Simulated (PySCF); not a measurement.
# The cost of calculations on C3H6F2

C3H6F2 has 11 atoms, and is taken here with a charge of +1 and with spin multiplicity 2. A run at the ωB97X-D3(BJ)/ma-def2-TZVP level (211 basis functions) took 16 s in PySCF, on 1 thread of an Intel Xeon 6975P-C (Granite Rapids). Every run below took under a minute.

Neighbour distances: C–F 1.36 Å, C–C 1.51 Å, C–H 1.10 Å. Single points, computed with PySCF 2.14.0 (with in-house routines). Settings: unrestricted; density fitting.

| Method | Basis | Energy (hartree) | Wall time | Hardware |
| --- | --- | --- | --- | --- |
| PBE-D3(BJ) | 6-311++G(2d,2p) (195 functions) | −316.97718 | 38 s | 1 thread, Arm Neoverse N1 |
| ωB97X-D3(BJ) | ma-def2-TZVP (211 functions) | −317.40600 | 16 s | 1 thread, Intel Xeon 6975P-C (Granite Rapids) |

No ratio is drawn from the two times, since the runs differ in hardware and settings.

Times are wall-clock times, each measured once on a shared host, where other jobs can slow it. The results hold for the settings shown, and need not be converged.
